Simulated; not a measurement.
# What HF and r²SCAN cost for CH3GeN

CH3GeN (SMILES [CH3][Ge]=[N-]) has 6 atoms, and is taken here with a charge of −1 and with spin multiplicity 2. A run at the r²SCAN-D4/def2-SVPD level (102 basis functions) took 3.6 s, on 2 threads of an Intel Xeon Platinum 8259CL (Cascade Lake). Every run below took under ten seconds.

Neighbour distances: Ge–N 1.65 Å, Ge–C 2.26 Å, C–H 1.09 Å. Single points, computed with an electronic-structure code. Settings: unrestricted. Each one ran with 2 threads of an Intel Xeon Platinum 8259CL (Cascade Lake).
- r²SCAN-D4 (def2-SVPD, 102 functions; no search from other starts): 3.6 s; energy −2171.20767 hartree
- HF (STO-3G, 31 functions): 0.95 s; energy −2144.40973 hartree

No ratio is drawn from the two times, since the runs differ in settings. The highest filled level lies above zero in at least one run, where the extra charge is then held only by the finite basis. ⟨S²⟩ of the unrestricted determinant reaches 1.38, against 0.75 for a pure spin state.

The r²SCAN-D4/def2-SVPD run was launched with `dft run input.yaml --threads 2 --pin off --max-ram 4350MiB --events-out events.jsonl --progress --plain --runs-dir runs`.

Times are wall-clock times, each measured once on a shared host, where other jobs can slow it. The program was a development build of December 2026, and later builds may differ in speed. Unless noted, its times include a search for a lower state from other starts. Results belong to these settings; their convergence is not shown here.
